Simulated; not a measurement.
# Timings for Si2NH5F2: HF and r²SCAN

Si2NH5F2 has 10 atoms, and is taken here as neutral and with spin multiplicity 1. A run at the r²SCAN-D4/def2-SVP level (103 basis functions) took 0.94 s, on 2 threads of an Intel Xeon 6975P-C (Granite Rapids). Every run below took under ten seconds.

Neighbour distances: Si–F 1.62 to 1.65 Å, Si–N 1.74 Å, Si–H 1.44 to 1.48 Å, N–H 1.01 Å. No bond of normal length joins SiHF and SiNH4F, which come within 2.40 Å. Single points, run with an electronic-structure code. Each run used 2 threads of an Intel Xeon 6975P-C (Granite Rapids).

| Method | Basis | Energy (hartree) | HOMO–LUMO gap (eV) | Wall time | Notes |
| --- | --- | --- | --- | --- | --- |
| r²SCAN-D4 | def2-SVP (103 functions) | −835.96601 | 3.72 | 0.94 s | no search from other starts |
| HF | STO-3G (38 functions) | −823.93346 | – | 0.12 s |  |

No cost ratio is given, since the runs differ in settings.

The r²SCAN-D4/def2-SVP run was launched with `dft run input.yaml --threads 2 --pin off --max-ram 4350MiB --events-out events.jsonl --progress --plain --runs-dir runs`.

Times are wall-clock times, each measured once on a shared host, where other jobs can slow it. The program was a development build of December 2026, and later builds may differ in speed. Unless noted, its times include a search for a lower state from other starts. The results hold for the settings shown, and need not be converged.
